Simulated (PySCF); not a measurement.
How long does B3LYP take for C7H5BrFNO2?

C7H5BrFNO2 (SMILES Cc1cc(F)c([N+](=O)[O-])cc1Br) has 17 atoms, and is taken here as neutral and with spin multiplicity 1. An NMR calculation at the B3LYP/pcSseg-1 level (253 basis functions) finished in 71 s in PySCF, on 1 thread of an AMD EPYC 9R14 (Zen 4). Every run below took under five minutes.

Neighbour distances include: C–Br 1.90 Å, C–F 1.33 Å, N–O 1.21 Å, C–N 1.45 Å. NMR calculations, computed with PySCF 2.14.0 (with in-house routines). Settings: pcSseg-1 (253 functions); density fitting. Each one ran with 1 thread of an AMD EPYC 9R14 (Zen 4).

Method  Mean C shielding (ppm)  Mean H shielding (ppm)  HOMO–LUMO gap (eV)  Wall time
PBE     56.6                    26.93                   3.11                1.9 min
B3LYP   53.2                    27.07                   4.60                71 s
PBE0    59.5                    26.89                   5.03                92 s

No ratio to PBE is drawn for B3LYP or PBE0, because of possibly different loads on the hosts. A busy host probably lengthened the runs of PBE, B3LYP and PBE0.

Each time is the wall time of a single run on a shared host, where other jobs can slow it. Results belong to these settings; their convergence is not shown here.
